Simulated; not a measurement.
# C3H10O3Si at 2 levels of theory: results, times and hardware

C3H10O3Si has 17 atoms, and is taken here as neutral and with spin multiplicity 1. A geometry optimisation at the B3LYP-D4/6-31G level (87 basis functions) needed 2.8 min, on 1 thread of an Arm Neoverse V2.

Neighbour distances at the start include: Si–O 1.68 Å, Si–C 1.87 Å, C–O 1.42 Å, O–H 1.01 Å. Geometry optimisations, computed with an electronic-structure code.
- HF (def2-SVP, 152 functions): 35 s on 4 threads of an Arm Neoverse V1; energy −632.73394 hartree, dipole 1.55 D
- B3LYP-D4 (6-31G, 87 functions): 2.8 min on 1 thread of an Arm Neoverse V2; energy −635.49139 hartree, dipole 1.67 D

No cost ratio is given, since the runs differ in hardware and settings.

The B3LYP-D4/6-31G run was launched with `dft run input.yaml --threads 1 --pin off --max-ram 2048MiB --backend cpu --events-out ev --progress --plain --runs-dir out`.

Times are wall-clock times, each measured once on a host shared with other jobs, which makes it rough. The program was a development build of December 2026, and later builds may differ in speed. Unless noted, its times include a search for a lower state from other starts. The results hold for the settings shown, and need not be converged.
